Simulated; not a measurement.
# What ωB97M-V and PBE0 cost for CH4AlF

CH4AlF (SMILES F[CH2][AlH2]) has 7 atoms, and is taken here as neutral and with spin multiplicity 3, which need not be its ground state. A run at the PBE0/cc-pVTZ level (150 basis functions) took 7.0 s, on 2 threads of an Arm Neoverse V1.

Neighbour distances: Al–C 1.98 Å, C–F 1.40 Å, Al–H 1.58 to 1.59 Å, C–H 1.10 Å. Single points, computed with an electronic-structure code. Each run used 2 threads of an Arm Neoverse V1.
- PBE0 (cc-pVTZ, 150 functions; restricted open-shell; also forces): 7.0 s; energy −382.37227 hartree, dipole 3.65 D
- r²SCAN50 (def2-SVPD, 99 functions; unrestricted): 11 s; energy −382.25056 hartree
- ωB97M-V (cc-pVDZ, 66 functions; unrestricted): 10 s; energy −382.48733 hartree

No ratio to PBE0/cc-pVTZ is drawn for r²SCAN50/def2-SVPD or ωB97M-V/cc-pVDZ, since the runs differ in settings.

The PBE0/cc-pVTZ run was launched with `dft run in.yaml --threads 2 --pin off --events-out ev --progress --plain --max-ram 4352MiB`.

Times are wall-clock times, each measured once on a shared host, where other jobs can slow it. The program was a development build of December 2026, and later builds may differ in speed. Unless noted, its times include a search for a lower state from other starts. The results hold for the settings shown, and need not be converged.
